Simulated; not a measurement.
# How long does CCSD(T) take for CAlCl?

CAlCl has 3 atoms, and is taken here as neutral and with spin multiplicity 5, which need not be its ground state. A run at the CCSD(T)/def2-QZVPP level (197 basis functions) needed 23 s, on 4 threads of an Arm Neoverse V2. Every run below took under a minute.

Neighbour distances: C–Cl 1.65 Å, Al–C 1.95 Å. Single points, computed with an electronic-structure code. Settings: unrestricted.

| Method | Basis | Energy (hartree) | Correlation energy (hartree) | Dipole (D) | Wall time | Hardware | Notes |
| --- | --- | --- | --- | --- | --- | --- | --- |
| PBE | cc-pVDZ (50 functions) | −740.13437 | – | – | 3.8 s | 1 thread, Arm Neoverse V1 |  |
| B97M-V | cc-pVDZ (50 functions) | −740.32401 | – | – | 19 s | 1 thread, Arm Neoverse V1 |  |
| r²SCAN | cc-pVDZ (50 functions) | −740.43552 | – | 0.38 | 6.0 s | 1 thread, Arm Neoverse V1 | also forces |
| HF | cc-pVDZ (50 functions) | −739.12380 | – | – | 1.1 s | 1 thread, Arm Neoverse V1 |  |
| B3LYP | cc-pVDZ (50 functions) | −740.53380 | – | – | 2.8 s | 1 thread, Arm Neoverse V1 |  |
| PBE0 | cc-pVDZ (50 functions) | −740.19845 | – | 0.42 | 3.1 s | 1 thread, Arm Neoverse V1 | also forces |
| r²SCAN0 | cc-pVDZ (50 functions) | −740.42457 | – | – | 6.5 s | 1 thread, Arm Neoverse V1 |  |
| B2PLYP | cc-pVDZ (50 functions) | −740.19669 | – | – | 2.7 s | 1 thread, Arm Neoverse V1 | 11 frozen orbitals |
| MP2 | cc-pVDZ (50 functions) | −739.36307 | −0.23928 | – | 1.4 s | 1 thread, Arm Neoverse V1 | 11 frozen orbitals; also forces |
| RPA@PBE | cc-pVDZ (50 functions) | −739.53546 | −0.44208 | – | 5.0 s | 1 thread, Arm Neoverse V1 | 11 frozen orbitals |
| CCSD(T) | cc-pVDZ (50 functions) | −739.40195 | −0.27815 | – | 6.5 s | 1 thread, Arm Neoverse V1 | 11 frozen orbitals; also forces |
| CCSD(T) | def2-TZVPP (115 functions) | −739.51959 | −0.36803 | – | 17 s | 1 × NVIDIA H100 + 2 threads, AMD EPYC 7R13 (Zen 3) | 11 frozen orbitals |
| CCSD(T) | def2-QZVPP (197 functions) | −739.57018 | −0.39715 | – | 23 s | 4 threads, Arm Neoverse V2 | 11 frozen orbitals |
| CCSDT(Q) | cc-pVDZ (50 functions) | −739.40384 | −0.28004 | – | 41 s | 1 thread, Arm Neoverse V1 | 11 frozen orbitals |

No ratio to PBE/cc-pVDZ is drawn for the higher levels, because of different hardware or settings or searches for a lower state. CCSDT(Q)/cc-pVDZ lies 1.89 millihartree below CCSD(T)/cc-pVDZ.

The CCSD(T)/def2-QZVPP run was launched with `dft run in.yaml --threads 4 --pin off --events-out ev --progress --plain --max-ram 9574MiB`.

Times are wall-clock times, each measured once on a shared host, where other jobs can slow it. Other jobs may have used the GPU too. The program was a development build of December 2026, and later builds may differ in speed. Unless noted, its times include a search for a lower state from other starts. The results hold for the settings shown, and need not be converged.
